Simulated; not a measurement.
# What PBE and HSE06 cost for LiAgBr2

The system is a crystal of composition LiAgBr2. A run at the HSE06 level (4 atoms, 4×4×4 k mesh) took 61 s, on 2 threads of an Arm Neoverse V2.

Cell: 4 atoms, space group P4/mmm, edges of 4.028, 4.028 and 5.703 Å, angles of 90°, 23.13 Å³ per atom. Single points with forces, stress and bands on a path, computed with an electronic-structure code. Settings: no spin polarisation. Hardware for each run: 2 threads of an Arm Neoverse V2.
- PBE (plane waves to 420 eV with PAW; 6×6×4 mesh; also fields on a grid): 4.4 s; gap 0.98 eV, pressure 0.8 GPa
- r²SCAN (plane waves to 500 eV with PAW; 6×6×4 mesh): 5.7 s; gap 1.62 eV, pressure 0.0 GPa
- HSE06 (plane waves to 420 eV with PAW; 4×4×4 mesh): 61 s; gap 2.35 eV, pressure 0.4 GPa
- PBE0 (plane waves to 420 eV with PAW; 4×4×4 mesh; also fields on a grid): 62 s; gap 3.03 eV, pressure 0.4 GPa

No ratio to PBE is drawn for r²SCAN, HSE06 or PBE0, since the runs differ in settings.

Starting cell: 4 atoms, space group P4/mmm, edges of 4.058, 4.058 and 5.743 Å, angles of 90°, 23.65 Å³ per atom. Relaxation of cell and atoms, run with an electronic-structure code. Settings: plane waves to 500 eV with PAW; a 6×6×4 k mesh; no spin polarisation. r²SCAN took 15 s on 2 threads of an Arm Neoverse V2. Result: relaxed volume 23.13 Å³/atom, gap 1.62 eV.

The HSE06 run was launched with `dft run input.yaml --threads 2 --pin off --max-ram 2211MiB --backend cpu --events-out ev --progress --plain --runs-dir out`.

Each time is the wall time of a single run on a host shared with other jobs, which makes it rough. The times of the program are those of a development build of December 2026. Gaps are read on the k mesh, which can miss the band edges. Results belong to these settings; their convergence is not shown here.
